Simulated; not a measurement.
# Timings for CH6BFSn: MP2 and CCSD(T)

CH6BFSn (SMILES C[BH2-][SnH+][F]) has 10 atoms, and is taken here as neutral and with spin multiplicity 1. A run at the CCSD(T)/def2-SVP level (98 basis functions) finished in 5.4 s, on 2 threads of an Intel Xeon 6975P-C (Granite Rapids). Every run below took under ten seconds.

Neighbour distances include: Sn–F 1.99 Å, B–Sn 2.42 Å, B–C 1.58 Å, Sn–H 1.79 Å. Single points, run with an electronic-structure code. Settings: core potential. Each one ran with 2 threads of an Intel Xeon 6975P-C (Granite Rapids).
- MP2 (def2-TZVPP, 227 functions; 7 frozen orbitals): 3.0 s; energy −379.76828 hartree, correlation energy −0.87457 hartree
- CCSD(T) (def2-SVP, 98 functions; 7 frozen orbitals): 5.4 s; energy −379.28629 hartree, correlation energy −0.60334 hartree

No cost ratio is given, since the runs differ in settings.

The CCSD(T)/def2-SVP run was launched with `dft run input.yaml --threads 2 --pin off --max-ram 4350MiB --events-out events.jsonl --progress --plain --runs-dir runs`.

Times are wall-clock times, each measured once on a shared host, where other jobs can slow it. The times of the program are those of a development build of December 2026. Unless noted, its times include a search for a lower state from other starts. Results belong to these settings; their convergence is not shown here.
